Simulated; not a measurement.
# BP2: results and run times by method

BP2 has 3 atoms, and is taken here with a charge of −1 and with spin multiplicity 1. A run at the CCSD(T)/def2-TZVPPD level (133 basis functions) took 2.5 s, on 4 threads of an Arm Neoverse V1, building on an earlier run. Every run below took under ten seconds.

Neighbour distances: P–P 2.03 Å, B–P 1.95 Å. Single points, run with an electronic-structure code. Settings: no search from other starts; started from an earlier run. Hardware for each run: 4 threads of an Arm Neoverse V1.

| Method | Basis | Energy (hartree) | Correlation energy (hartree) | HOMO–LUMO gap (eV) | Wall time | Notes |
| --- | --- | --- | --- | --- | --- | --- |
| PBE-D4 | def2-TZVPD (123 functions) | −707.19519 | – | 0.13 | 0.70 s | also forces |
| B97M-V | def2-TZVPD (123 functions) | −707.38149 | – | 0.44 | 2.1 s |  |
| r²SCAN-D4 | def2-TZVPD (123 functions) | −707.46890 | – | 0.30 | 1.4 s |  |
| PBE0-D4 | def2-TZVPD (123 functions) | −707.24722 | – | 1.81 | 0.65 s |  |
| r²SCAN0-D4 | def2-TZVPD (123 functions) | −707.45412 | – | 1.92 | 1.6 s |  |
| CCSD(T) | def2-TZVPPD (133 functions) | −706.55462 | −0.44282 | – | 2.5 s | 11 frozen orbitals |

No ratio to PBE-D4/def2-TZVPD is drawn for the higher levels, since the runs differ in settings. The highest filled level lies above zero in at least one run, where the extra charge is then held only by the finite basis.

The CCSD(T)/def2-TZVPPD run was launched with `dft run in.yaml --threads 4 --pin off --events-out ev --progress --plain --max-ram 3916MiB`.

Times are wall-clock times, each measured once on a host shared with other jobs, which makes it rough. The program was a development build of December 2026, and later builds may differ in speed. Results belong to these settings; their convergence is not shown here.
